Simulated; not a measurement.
AlGeHOCl at 4 levels of theory: results, times and hardware

AlGeHOCl (SMILES [Cl][AlH-]1[O+]=[Ge]1) has 5 atoms, and is taken here as neutral and with spin multiplicity 2. A run at the CCSD(T)/def2-SVP level (87 basis functions) needed 21 s, on 1 thread of an Intel Xeon at 2.7 GHz.

Neighbour distances include: Al–Ge 2.76 Å, Ge–O 1.80 Å, Al–Cl 2.12 Å, Al–O 1.78 Å. Single points, computed with an electronic-structure code. Settings: unrestricted. Each one ran with 1 thread of an Intel Xeon at 2.7 GHz.

Method   Basis                       Energy (hartree)  Correlation energy (hartree)  Dipole (D)  Wall time  Notes
PBE0     def2-TZVPD (192 functions)  −2855.01051       –                             2.57        22 s       also forces
MP2      def2-TZVPP (177 functions)  −2853.11339       −0.71070                      –           23 s       20 frozen orbitals
CCSD(T)  def2-SVP (87 functions)     −2852.40617       −0.61094                      –           21 s       20 frozen orbitals

No ratio to PBE0/def2-TZVPD is drawn for MP2/def2-TZVPP or CCSD(T)/def2-SVP, since the runs differ in settings.

Another geometry was used too. Neighbour distances include: Al–Ge 2.67 Å, Ge–O 1.75 Å, Al–Cl 2.03 Å, Al–O 1.72 Å. Single point, run with an electronic-structure code. Settings: def2-SVP (87 functions); unrestricted; no search from other starts. r²SCAN-D4 took 5.4 s on 1 thread of an Intel Xeon at 2.7 GHz. Result: energy −2854.91917 hartree.

The CCSD(T)/def2-SVP run was launched with:
    dft run input.yaml --threads 1 --pin off --max-ram 2610MiB --events-out events.jsonl --progress --plain --runs-dir runs

Each time is the wall time of a single run on a host shared with other jobs, which makes it rough. The program was a development build of December 2026, and later builds may differ in speed. Unless noted, its times include a search for a lower state from other starts. Results belong to these settings; their convergence is not shown here.
